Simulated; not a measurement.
# The cost of calculations on Be13O13

Be13O13 has 26 atoms, and is taken here with a charge of −1 and with spin multiplicity 2. A run at the HSE06-D4/def2-TZVP level (650 basis functions) needed 6.5 s, on one NVIDIA H100 GPU and 2 threads of an AMD EPYC 7R13 (Zen 3), building on an earlier run. Every run below took under ten seconds.

Neighbour distances: Be–O 1.43 to 1.72 Å, Be–Be 2.03 to 2.28 Å. Single points, computed with an electronic-structure code. Settings: def2-TZVP (650 functions); unrestricted; no search from other starts; density fitting. Hardware for each run: one NVIDIA H100 GPU and 2 threads of an AMD EPYC 7R13 (Zen 3).

| Method | Energy (hartree) | Wall time | Notes |
| --- | --- | --- | --- |
| PBE-D4 | −1170.62501 | 4.7 s | started from an earlier run |
| HSE06-D4 | −1170.60401 | 6.5 s | started from an earlier run |
| PBE0-D4 | −1170.66403 | 9.0 s |  |

No ratio to PBE-D4 is drawn for HSE06-D4 or PBE0-D4, because of different settings or a start from an earlier run. The highest filled level lies above zero in at least one run, where the extra charge is then held only by the finite basis.

The HSE06-D4 run was launched with `dft run in.yaml --threads 2 --pin off --events-out ev --progress --plain --max-ram 22528MiB --backend cuda --devices 0, --max-vram 18GiB`.

Times are wall-clock times, each measured once on a host shared with other jobs, which makes it rough. Other jobs may have used the GPU too. The program was a development build of December 2026, and later builds may differ in speed. Results belong to these settings; their convergence is not shown here.
